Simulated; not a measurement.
# What LDA and CCSD(T) cost for C2H4AlNO

C2H4AlNO has 9 atoms, and is taken here as neutral and with spin multiplicity 1. A run at the CCSD(T)/def2-TZVPP level (222 basis functions) finished in 2.1 min, on 2 threads of an Arm Neoverse V2. Every run below took under five minutes.

Neighbour distances include: Al–O 1.72 Å, Al–C 1.99 to 2.35 Å, C–O 1.43 Å, C–N 1.26 Å. Single points, run with an electronic-structure code. Each run used 2 threads of an Arm Neoverse V2.

| Method | Basis | Energy (hartree) | Correlation energy (hartree) | HOMO–LUMO gap (eV) | Dipole (D) | Wall time | Notes |
| --- | --- | --- | --- | --- | --- | --- | --- |
| LDA | def2-TZVPP (222 functions) | −448.34987 | – | 2.66 | – | 1.6 s |  |
| revPBE-D4 | def2-TZVPP (222 functions) | −451.00794 | – | 2.81 | – | 2.9 s |  |
| B97M-V | def2-TZVPP (222 functions) | −451.01533 | – | 3.27 | – | 14 s |  |
| r²SCAN-D4 | def2-TZVPP (222 functions) | −450.96132 | – | 3.15 | 2.14 | 7.0 s | also forces |
| HF | STO-3G (33 functions) | −443.70878 | – | – | 3.82 | 0.40 s | unrestricted; also forces |
| HSE06-D4 | def2-TZVPP (222 functions) | −450.73548 | – | 4.08 | – | 4.0 s |  |
| LC-ωPBE | def2-TZVPP (222 functions) | −450.87678 | – | 9.59 | – | 3.6 s |  |
| PBE0-D4 | def2-TZVPP (222 functions) | −450.75219 | – | 4.85 | – | 3.8 s |  |
| B2PLYP | def2-TZVPP (222 functions) | −450.82605 | – | – | – | 8.0 s | 9 frozen orbitals |
| MP2 | def2-QZVPP (418 functions) | −450.27192 | −0.88638 | – | – | 29 s | 9 frozen orbitals |
| RPA@PBE | def2-TZVPP (222 functions) | −450.63474 | −1.32634 | – | – | 9.5 s | 9 frozen orbitals |
| CCSD(T) | def2-TZVPP (222 functions) | −450.25885 | −0.88996 | – | – | 2.1 min | 9 frozen orbitals |

With matching settings and hardware, B2PLYP/def2-TZVPP took about 5.0 times as long as LDA/def2-TZVPP, RPA@PBE/def2-TZVPP about 6.0 times and CCSD(T)/def2-TZVPP about 79 times. No ratio to LDA/def2-TZVPP is drawn for r²SCAN-D4/def2-TZVPP or MP2/def2-QZVPP, since the runs differ in settings. ⟨S²⟩ of the unrestricted determinant reaches 0.19, against 0.00 for a pure spin state.

The CCSD(T)/def2-TZVPP run was launched with `dft run in.yaml --threads 2 --pin off --events-out ev --progress --plain --max-ram 4352MiB`.

Each time is the wall time of a single run on a host shared with other jobs, which makes it rough. The times of the program are those of a development build of December 2026. Unless noted, its times include a search for a lower state from other starts. The results hold for the settings shown, and need not be converged.
